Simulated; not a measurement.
How long does HSE06 take for Mo22SiS48?

The system is a supercell of composition Mo22SiS48 with a charge of −4 per cell. A run at the HSE06 level (71 atoms, 1×1×1 shifted k mesh) finished in 22 s, on one NVIDIA H100 GPU and 4 threads of an AMD EPYC 7R13 (Zen 3). Every run below took under a minute.

Cell: 71 atoms, edges of 10.816, 10.816 and 12.083 Å, angles of 90°, 90° and 120°, 17.24 Å³ per atom. Single points with forces, computed with an electronic-structure code. Settings: a 1×1×1 shifted k mesh; no spin polarisation. Each one ran with one NVIDIA H100 GPU and 4 threads of an AMD EPYC 7R13 (Zen 3).

Method  Basis                         Gap (eV)  Largest force (eV/Å)  Wall time
r²SCAN  PAW (an earlier set), 500 eV  0.23      0.279                 3.2 s
HSE06   PAW (an earlier set), 420 eV  –         0.614                 22 s

No cost ratio is given, since the runs differ in settings. At one k point in this cell, the results of HSE06 may be off.

Times are wall-clock times, each measured once on a host shared with other jobs, which makes it rough. Other jobs may have used the GPU too. The times of the program are those of a development build of December 2026. Gaps lie between the cell's highest filled and lowest empty level on the k mesh. Results belong to these settings; their convergence is not shown here.
